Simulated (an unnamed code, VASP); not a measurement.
# The cost of calculations on ZrZn

The system is a crystal of composition ZrZn. A run at the HSE06 level (2 atoms, 5×5×5 k mesh) finished in 14 s in the unnamed code, on 2 threads of an Arm Neoverse V2.

Cell: 2 atoms, space group Pm-3m, edges of 3.323 Å, angles of 90°, 18.35 Å³ per atom. Single points with forces and stress, computed with the unnamed code. Settings: no spin polarisation.

| Method | Basis | k mesh | Gap (eV) | Pressure (GPa) | Wall time | Hardware | Notes |
| --- | --- | --- | --- | --- | --- | --- | --- |
| PBE | all-electron LAPW | 8×8×8 | none | 1.5 | 9.6 s | 1 thread, Arm Neoverse V1 |  |
| r²SCAN | PAW, 500 eV | 16×16×16 | none | 0.0 | 15 s | 1 thread, Arm Neoverse V1 |  |
| HSE06 | PAW, 420 eV | 5×5×5 | 0.91 | 0.6 | 14 s | 2 threads, Arm Neoverse V2 | also DOS |
| PBE0 | PAW, 420 eV | 5×5×5 | 1.46 | 0.4 | 14 s | 2 threads, Arm Neoverse V2 | also DOS and fields on a grid |

No ratio to PBE is drawn for r²SCAN, HSE06 or PBE0, since the runs differ in hardware or settings.

Starting cell: 2 atoms, space group Pm-3m, edges of 3.336 Å, angles of 90°, 18.56 Å³ per atom. Relaxations of cell and atoms, computed with VASP 6.6.1. Settings: no spin polarisation.

| Method | Basis | k mesh | Relaxed volume (Å³/atom) | Gap (eV) |
| --- | --- | --- | --- | --- |
| PBE | PAW (Zn, Zr_sv), 520 eV | 13×13×13 | 18.63 | – |
| r²SCAN | PAW (Zn, Zr_sv), 600 eV | 15×15×15 | 18.36 | none |

The HSE06 run was launched with `dft run input.yaml --threads 2 --pin off --max-ram 5632MiB --backend cpu --events-out ev --progress --plain --runs-dir out`.

Each time is the wall time of a single run on a shared host, where other jobs can slow it. The times of the unnamed code are those of a development build of December 2026. Gaps are read on the k mesh, which can miss the band edges. Results belong to these settings; their convergence is not shown here.
